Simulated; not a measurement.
# BSiH4S at 6 levels of theory: results, times and hardware

BSiH4S has 7 atoms, and is taken here as neutral and with spin multiplicity 2. A run at the CCSD(T)/def2-TZVPP level (171 basis functions) took 2.0 min, on 2 threads of an Arm Neoverse N1.

Neighbour distances include: Si–S 2.28 Å, B–S 1.83 Å, B–Si 1.88 Å, S–H 1.37 Å. No bond of normal length joins BSiH3S and H, which come within 3.13 Å. Single points, computed with an electronic-structure code. Settings: def2-TZVPP (171 functions); unrestricted. Each one ran with 2 threads of an Arm Neoverse N1.
- PBE-D4: 5.5 s; energy −714.40143 hartree
- r²SCAN-D4: 13 s; energy −714.68238 hartree
- B3LYP-D4: 7.5 s; energy −714.80464 hartree
- PBE0-D4: 9.5 s; energy −714.46184 hartree
- ωB97M-V: 23 s; energy −714.68164 hartree
- CCSD(T) (11 frozen orbitals): 2.0 min; energy −713.75434 hartree, correlation energy −0.47430 hartree

No ratio to PBE-D4 is drawn for the higher levels, because of different settings or searches for a lower state.

The CCSD(T) run was launched with `dft run in.yaml --threads 2 --pin off --events-out ev --progress --plain --max-ram 4352MiB`.

Times are wall-clock times, each measured once on a host shared with other jobs, which makes it rough. The program was a development build of December 2026, and later builds may differ in speed. Unless noted, its times include a search for a lower state from other starts. Results belong to these settings; their convergence is not shown here.
